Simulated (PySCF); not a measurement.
C4H4N: results and run times by method

C4H4N (SMILES [CH]=CC1C=N1) has 9 atoms, and is taken here as neutral and with spin multiplicity 2. A run at the M06-2X/def2-TZVP level (179 basis functions) finished in 37 s in PySCF, on 1 thread of an Intel Xeon Platinum 8259CL (Cascade Lake). Every run below took under a minute.

Neighbour distances: C–N 1.25 to 1.53 Å, C–C 1.32 to 1.48 Å, C–H 1.09 to 1.10 Å. Single points, run with PySCF 2.14.0 (with in-house routines). Settings: unrestricted; density fitting. Hardware for each run: 1 thread of an Intel Xeon Platinum 8259CL (Cascade Lake).

Method       Basis                      Energy (hartree)  Dipole (D)  Wall time
LDA          pcseg-1 (90 functions)     −207.47456        2.18        6.2 s
TPSS-D3(BJ)  pcseg-2 (206 functions)    −209.51929        2.07        58 s
M06-2X       def2-TZVP (179 functions)  −209.38175        2.12        37 s

No ratio to LDA/pcseg-1 is drawn for TPSS-D3(BJ)/pcseg-2 or M06-2X/def2-TZVP, since the runs differ in settings.

Each time is the wall time of a single run on a host shared with other jobs, which makes it rough. Results belong to these settings; their convergence is not shown here.
